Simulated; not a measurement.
The cost of calculations on Al2

Al2 has 2 atoms, and is taken here with a charge of +1 and with spin multiplicity 4, which need not be its ground state. A run at the CCSD(T)/cc-pVQZ level (118 basis functions) finished in 6.0 s, on one NVIDIA H100 GPU and 2 threads of an AMD EPYC 7R13 (Zen 3).

No bond of normal length joins Al and Al, which come within 3.24 Å. Single points, run with an electronic-structure code. Settings: cc-pVQZ (118 functions); unrestricted.

Method   Energy (hartree)  Correlation energy (hartree)  Wall time  Hardware                                            Notes
PBE      −484.18380        –                             1.9 s      1 × NVIDIA H100 + 2 threads, AMD EPYC 7R13 (Zen 3)
r²SCAN   −484.39530        –                             2.9 s      1 × NVIDIA H100 + 2 threads, AMD EPYC 7R13 (Zen 3)  also forces
HF       −483.50299        –                             6.5 s      1 thread, AMD EPYC 7R13 (Zen 3)
B3LYP    −484.48580        –                             1.8 s      1 × NVIDIA H100 + 2 threads, AMD EPYC 7R13 (Zen 3)
HSE06    −484.20904        –                             2.2 s      1 × NVIDIA H100 + 2 threads, AMD EPYC 7R13 (Zen 3)
ωB97M-V  −484.40407        –                             2.6 s      1 × NVIDIA H100 + 2 threads, AMD EPYC 7R13 (Zen 3)  also forces
B2PLYP   −484.21133        –                             1.5 s      1 × NVIDIA H100 + 2 threads, AMD EPYC 7R13 (Zen 3)  10 frozen orbitals
RPA@PBE  −483.65806        −0.20611                      2.4 s      1 × NVIDIA H100 + 2 threads, AMD EPYC 7R13 (Zen 3)  10 frozen orbitals
CCSD(T)  −483.57507        −0.07206                      6.0 s      1 × NVIDIA H100 + 2 threads, AMD EPYC 7R13 (Zen 3)  10 frozen orbitals; also forces

No ratio to PBE is drawn for the higher levels, because of different settings or searches for a lower state. The T1 diagnostic reaches 0.079, so coupled cluster is less dependable here than usual.

The CCSD(T) run was launched with:
    dft run in.yaml --threads 2 --pin off --events-out ev --progress --plain --max-ram 34560MiB --backend cuda --devices 0, --max-vram 37GiB

Each time is the wall time of a single run on a host shared with other jobs, which makes it rough. Other jobs may have used the GPU too. The program was a development build of December 2026, and later builds may differ in speed. Unless noted, its times include a search for a lower state from other starts. The results hold for the settings shown, and need not be converged.
